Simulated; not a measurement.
# Timings for Sn19H28: PBE, PBE0 and more

Sn19H28 has 47 atoms, and is taken here with a charge of −1 and with spin multiplicity 2. A run at the PBE0-D4/def2-SVP level (634 basis functions) needed 27 s, on one NVIDIA H100 GPU and 5 threads of an AMD EPYC 7R13 (Zen 3). Every run below took under a minute.

Neighbour distances: Sn–Sn 2.81 to 2.83 Å, Sn–H 1.73 to 1.75 Å. Single points, run with an electronic-structure code. Settings: def2-SVP (634 functions); unrestricted; no search from other starts; density fitting; core potential. Hardware for each run: one NVIDIA H100 GPU and 5 threads of an AMD EPYC 7R13 (Zen 3).
- BLYP-D4 (started from an earlier run): 24 s; energy −4087.88530 hartree
- PBE-D4 (started from an earlier run): 23 s; energy −4088.86916 hartree
- PBE0-D4: 27 s; energy −4089.09426 hartree

No ratio to PBE-D4 is drawn for PBE0-D4, since the runs differ in settings. A busy host probably lengthened the runs of BLYP-D4 and PBE-D4.

The PBE0-D4 run was launched with `dft run in.yaml --threads 5 --pin off --events-out ev --progress --plain --max-ram 66560MiB --backend cuda --devices 0, --max-vram 37GiB`.

Times are wall-clock times, each measured once on a shared host, where other jobs can slow it. Other jobs may have used the GPU too. The times of the program are those of a development build of December 2026. Results belong to these settings; their convergence is not shown here.
